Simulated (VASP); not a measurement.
The cost of calculations on UGeS

The system is a crystal of composition UGeS. A run at the r²SCAN level (6 atoms, 6×6×3 k mesh) took 4.4 min in VASP, with 1 MPI rank on an Intel Xeon Platinum 8559C (Emerald Rapids). Every run below took under ten minutes.

Cell: 6 atoms, space group P4/nmm, edges of 3.811, 3.811 and 8.305 Å, angles of 90°, 20.11 Å³ per atom. Single points with forces and stress, run with VASP 6.6.1.

Method  Basis                     k mesh  Gap (eV)  Pressure (GPa)  Largest force (eV/Å)  Wall time  Hardware                                                 Notes
LDA+U   PAW (Ge_d, S, U), 500 eV  5×5×3   –         −2.0            1.978                 6.5 min    1 MPI rank, Intel Xeon Platinum 8488C (Sapphire Rapids)  U = 6.4 eV on U; spin-polarised; total moment held; also populations
PBE     PAW (Ge_d, S, U), 500 eV  6×6×3   none      1.4             2.370                 2.1 min    1 MPI rank, Intel Xeon Platinum 8375C (Ice Lake)         no spin polarisation
r²SCAN  PAW (Ge_d, S, U), 520 eV  6×6×3   none      0.7             2.350                 4.4 min    1 MPI rank, Intel Xeon Platinum 8559C (Emerald Rapids)   no spin polarisation; also fields on a grid

No ratio to PBE is drawn for r²SCAN, since the runs differ in hardware and settings. The forces show that the atoms are well away from equilibrium. The time of r²SCAN includes a first step with PBE, which took 64 s.

Each step of the r²SCAN run was launched with:
    mpirun -np 1 vasp_std > vasp.out

Each time is the wall time of a single run on a host shared with other jobs, which makes it rough. Some runs may not have reached the lowest state. The results hold for the settings shown, and need not be converged.
